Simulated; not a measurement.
# What BLYP and CCSD(T) cost for CH3ClOSeSi

CH3ClOSeSi (SMILES ClC1O[SiH]1[SeH]) has 8 atoms, and is taken here as neutral and with spin multiplicity 1. A run at the CCSD(T)/def2-TZVPP level (236 basis functions) took 2.7 min, on 4 threads of an Arm Neoverse V1.

Neighbour distances include: Si–Se 2.25 Å, C–Cl 1.76 Å, Si–O 1.66 Å, Si–C 1.81 Å. Single points, run with an electronic-structure code. Each run used 4 threads of an Arm Neoverse V1.

| Method | Basis | Energy (hartree) | Correlation energy (hartree) | HOMO–LUMO gap (eV) | Dipole (D) | Wall time | Notes |
| --- | --- | --- | --- | --- | --- | --- | --- |
| BLYP-D4 | def2-TZVPP (236 functions) | −3266.48811 | – | 4.34 | – | 2.0 s |  |
| revPBE-D4 | def2-TZVPP (236 functions) | −3266.11449 | – | 4.40 | – | 2.0 s |  |
| B97M-V | def2-TZVPP (236 functions) | −3265.81386 | – | 4.86 | – | 10 s |  |
| r²SCAN-D4 | def2-TZVPP (236 functions) | −3266.34569 | – | 4.85 | 2.84 | 5.5 s | also forces |
| HSE06-D4 | def2-TZVPP (236 functions) | −3265.77575 | – | 5.65 | – | 4.0 s |  |
| PBE0-D4 | def2-TZVPP (236 functions) | −3265.79251 | – | 6.42 | – | 3.6 s |  |
| r²SCAN0-D4 | def2-TZVPP (236 functions) | −3266.31164 | – | 6.72 | – | 6.5 s |  |
| B2PLYP | def2-TZVPP (236 functions) | −3265.75470 | – | – | – | 6.0 s | 21 frozen orbitals |
| MP2 | def2-QZVPP (433 functions) | −3264.24241 | −1.33838 | – | – | 21 s | 21 frozen orbitals |
| RPA@PBE | def2-TZVPP (236 functions) | −3264.30177 | −1.54654 | – | – | 4.7 s | 21 frozen orbitals |
| CCSD(T) | def2-TZVPP (236 functions) | −3263.88360 | −1.05428 | – | – | 2.7 min | 21 frozen orbitals |

With matching settings and hardware, B2PLYP/def2-TZVPP took about 3.0 times as long as BLYP-D4/def2-TZVPP, RPA@PBE/def2-TZVPP about 2.3 times and CCSD(T)/def2-TZVPP about 81 times. No ratio to BLYP-D4/def2-TZVPP is drawn for r²SCAN-D4/def2-TZVPP or MP2/def2-QZVPP, since the runs differ in settings.

The CCSD(T)/def2-TZVPP run was launched with `dft run in.yaml --threads 4 --pin off --events-out ev --progress --plain --max-ram 10444MiB`.

Times are wall-clock times, each measured once on a shared host, where other jobs can slow it. The program was a development build of December 2026, and later builds may differ in speed. Unless noted, its times include a search for a lower state from other starts. Results belong to these settings; their convergence is not shown here.
